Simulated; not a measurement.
# C4H4BBrO at 3 levels of theory: results, times and hardware

C4H4BBrO (SMILES OC1=CC=CB1Br) has 11 atoms, and is taken here as neutral and with spin multiplicity 1. A run at the CCSD(T)/def2-SVP level (136 basis functions) took 26 s, on 2 threads of an AMD EPYC 9R45 (Zen 5). Every run below took under a minute.

Neighbour distances include: B–Br 1.92 Å, C–O 1.34 Å, C–C 1.35 to 1.50 Å, B–C 1.54 to 1.61 Å. Single points, run with an electronic-structure code. Hardware for each run: 2 threads of an AMD EPYC 9R45 (Zen 5).

| Method | Basis | Energy (hartree) | Correlation energy (hartree) | Wall time | Notes |
| --- | --- | --- | --- | --- | --- |
| MP2 | def2-TZVPP (290 functions) | −2827.07475 | −1.22332 | 9.0 s | 15 frozen orbitals |
| CCSD(T) | def2-SVP (136 functions) | −2826.32855 | −1.07887 | 26 s | 15 frozen orbitals |

No ratio is drawn from the two times, since the runs differ in settings.

Another geometry was used too. Neighbour distances include: B–Br 1.86 Å, C–O 1.36 Å, C–C 1.34 to 1.47 Å, B–C 1.55 to 1.60 Å. Single point, run with an electronic-structure code. Settings: def2-SVP (136 functions); no search from other starts. r²SCAN-D4 took 1.4 s on 2 threads of an AMD EPYC 9R45 (Zen 5). Result: energy −2828.39849 hartree, HOMO–LUMO gap 1.43 eV.

The CCSD(T)/def2-SVP run was launched with `dft run input.yaml --threads 2 --pin off --max-ram 5220MiB --events-out events.jsonl --progress --plain --runs-dir runs`.

Times are wall-clock times, each measured once on a shared host, where other jobs can slow it. The program was a development build of December 2026, and later builds may differ in speed. Unless noted, its times include a search for a lower state from other starts. Results belong to these settings; their convergence is not shown here.
